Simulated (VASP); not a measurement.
# How long does r²SCAN take for CaH16O8Cl2?

The system is a disordered cell of composition CaH16O8Cl2. A run at the r²SCAN-D3(BJ) level (27 atoms, 1×1×1 k mesh) finished in 2.8 min in VASP, with 1 MPI rank on an Intel Xeon Platinum 8488C (Sapphire Rapids). Every run below took under five minutes.

Cell: 27 atoms, edges of 6.739 Å, angles of 90°, 11.33 Å³ per atom. Single point with forces and stress, run with VASP 6.6.1. Settings: plane waves to 520 eV with PAW (Ca_sv, Cl, H, O); a 1×1×1 k mesh; no spin polarisation. PBE-D3(BJ) took 27 s with 1 MPI rank on an Intel Xeon Platinum 8488C (Sapphire Rapids). Result: pressure −0.1 GPa, largest force 4.442 eV/Å.

The forces show that the atoms are well away from equilibrium.

Another structure of this composition: 27 atoms, edges of 7.355 Å, angles of 90°, 14.73 Å³ per atom. Single point with forces, stress and fields on a grid, computed with VASP 6.6.1. Settings: plane waves to 520 eV with PAW (Ca_sv, Cl, H, O); a 1×1×1 k mesh; no spin polarisation. r²SCAN-D3(BJ) took 2.8 min with 1 MPI rank on an Intel Xeon Platinum 8488C (Sapphire Rapids). Result: pressure −0.1 GPa, largest force 5.633 eV/Å.

The forces show that the atoms are well away from equilibrium. The time of r²SCAN-D3(BJ) includes a first step with PBE, which took 44 s.

Each step of the r²SCAN-D3(BJ) run was launched with `mpirun -np 1 vasp_gam > vasp.out`.

Each time is the wall time of a single run on a host shared with other jobs, which makes it rough. The 1×1×1 mesh is coarse, and a denser one would cost more. Results belong to these settings; their convergence is not shown here.
